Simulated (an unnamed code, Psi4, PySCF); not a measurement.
C2H3IO: results and run times by method

C2H3IO has 7 atoms, and is taken here with a charge of +1 and with spin multiplicity 2. A run at the CCSD(T)/def2-SVP level (83 basis functions) needed 2.3 min in the unnamed code, on 1 thread of an Arm Neoverse V2.

Neighbour distances: C–I 2.20 Å, C–O 1.18 Å, C–C 1.49 Å, C–H 1.09 Å. Single points, computed with the unnamed code. Settings: def2-SVP (83 functions); unrestricted; core potential. Each run used 1 thread of an Arm Neoverse V2.

Method    Energy (hartree)  Correlation energy (hartree)  Wall time  Notes
PBE       −450.29038        –                             14 s
revPBE    −450.48388        –                             14 s
r²SCAN    −450.50401        –                             40 s
HF        −448.54134        –                             13 s
B3LYP     −450.56534        –                             29 s
HSE06     −450.30015        –                             29 s
PBE0      −450.30879        –                             30 s
PBE-QIDH  −449.95224        –                             48 s       7 frozen orbitals
MP2       −449.10018        −0.55884                      14 s       7 frozen orbitals
RPA@PBE   −449.38810        −0.90381                      28 s       7 frozen orbitals
CCSD(T)   −449.14797        −0.60664                      2.3 min    7 frozen orbitals

No ratio to PBE is drawn for the higher levels, because of different settings or searches for a lower state. MP2 gives 92 % of the correlation energy of CCSD(T).

The geometry is the same as above. Single points, run with Psi4 1.11. Settings: def2-SVP (83 functions); unrestricted; core potential.

Method      Energy (hartree)  Correlation energy (hartree)  Notes
PBE         −450.29038        –                             also forces
r²SCAN      −450.50378        –
HF          −448.54134        –                             also forces
PBE0        −450.30879        –                             also forces
DSD-PBEP86  −449.67119        –                             7 frozen orbitals; density fitting for correlation
MP2         −449.10018        −0.55884                      7 frozen orbitals
MP3         −449.11443        −0.57310                      7 frozen orbitals
CCSD        −449.12638        −0.58504                      7 frozen orbitals

No ratio to PBE is drawn for the higher levels, since the runs differ in hardware or settings. MP2 gives 96 % of the correlation energy of CCSD.

Another geometry was used too. Neighbour distances: C–I 2.19 Å, C–O 1.18 Å, C–C 1.48 Å, C–H 1.09 Å. Single points, run with PySCF 2.14.0. Settings: def2-SVP (83 functions); unrestricted; core potential. Hardware for each run: 1 thread of an Arm Neoverse V1.

Method   Energy (hartree)  Correlation energy (hartree)  Notes
PBE      −450.29079        –
r²SCAN   −450.50452        –
B3LYP    −450.56565        –
CCSD(T)  −449.14328        −0.60522                      7 frozen orbitals

The T1 diagnostic reaches 0.093, so coupled cluster is less dependable here than usual.

The CCSD(T) (unnamed code) run was launched with:
    dft run job.yaml --threads 1 --pin off --max-ram 3480MiB --events-out events.jsonl --progress --plain --runs-dir runs

Each time is the wall time of a single run on a host shared with other jobs, which makes it rough. The times of the unnamed code are those of a development build of December 2026. Unless noted, its times include a search for a lower state from other starts. Results belong to these settings; their convergence is not shown here.
